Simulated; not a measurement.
# How long does r²SCAN take for CHBSi2?

CHBSi2 (SMILES B=[Si]=C=[Si]) has 5 atoms, and is taken here as neutral and with spin multiplicity 3, which need not be its ground state. A run at the r²SCAN-D4/def2-SVP level (69 basis functions) finished in 7.5 s, on 1 thread of an Intel Xeon at 2.5 GHz (Skylake/Cascade Lake). Every run below took under a minute.

Neighbour distances: Si–C 1.74 Å, B–Si 1.80 Å, B–H 1.16 Å. Single points, computed with an electronic-structure code. Settings: unrestricted. Each run used 1 thread of an Intel Xeon at 2.5 GHz (Skylake/Cascade Lake).

| Method | Basis | Energy (hartree) | Wall time | Notes |
| --- | --- | --- | --- | --- |
| r²SCAN-D4 | def2-SVP (69 functions) | −642.00783 | 7.5 s | no search from other starts |
| HF | STO-3G (29 functions) | −633.22599 | 29 s |  |

No ratio is drawn from the two times, since the runs differ in settings. ⟨S²⟩ of the unrestricted determinant reaches 2.64, against 2.00 for a pure spin state. A busy host probably lengthened the run of HF/STO-3G.

The r²SCAN-D4/def2-SVP run was launched with `dft run input.yaml --threads 1 --pin off --max-ram 2610MiB --events-out events.jsonl --progress --plain --runs-dir runs`.

Times are wall-clock times, each measured once on a shared host, where other jobs can slow it. The times of the program are those of a development build of December 2026. Unless noted, its times include a search for a lower state from other starts. Results belong to these settings; their convergence is not shown here.
